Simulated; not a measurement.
Timings for Al2BH5: PBE, CCSD(T) and more

Al2BH5 has 8 atoms, and is taken here as neutral and with spin multiplicity 1. A run at the CCSD(T)/def2-TZVPP level (185 basis functions) needed 23 s, on 2 threads of an Arm Neoverse V1. Every run below took under a minute.

Neighbour distances: Al–Al 2.54 Å, Al–B 2.01 to 2.05 Å, Al–H 1.58 to 1.84 Å, B–H 1.19 to 1.28 Å. Single points, computed with an electronic-structure code. Settings: def2-TZVPP (185 functions). Each one ran with 2 threads of an Arm Neoverse V1.

Method     Energy (hartree)  Correlation energy (hartree)  HOMO–LUMO gap (eV)  Wall time  Notes
PBE-D4     −512.36343        –                             –                   2.3 s
r²SCAN-D4  −512.61065        –                             –                   4.9 s
B3LYP-D4   −512.74545        –                             –                   2.7 s
PBE0-D4    −512.41804        –                             4.63                3.0 s
ωB97M-V    −512.61542        –                             –                   11 s
CCSD(T)    −511.73009        −0.35001                      –                   23 s       11 frozen orbitals

On like hardware and at like settings, r²SCAN-D4 took about 2.1 times as long as PBE-D4, ωB97M-V about 4.6 times and CCSD(T) about 10 times.

The CCSD(T) run was launched with:
    dft run in.yaml --threads 2 --pin off --events-out ev --progress --plain --max-ram 4352MiB

Times are wall-clock times, each measured once on a host shared with other jobs, which makes it rough. The program was a development build of December 2026, and later builds may differ in speed. Unless noted, its times include a search for a lower state from other starts. The results hold for the settings shown, and need not be converged.
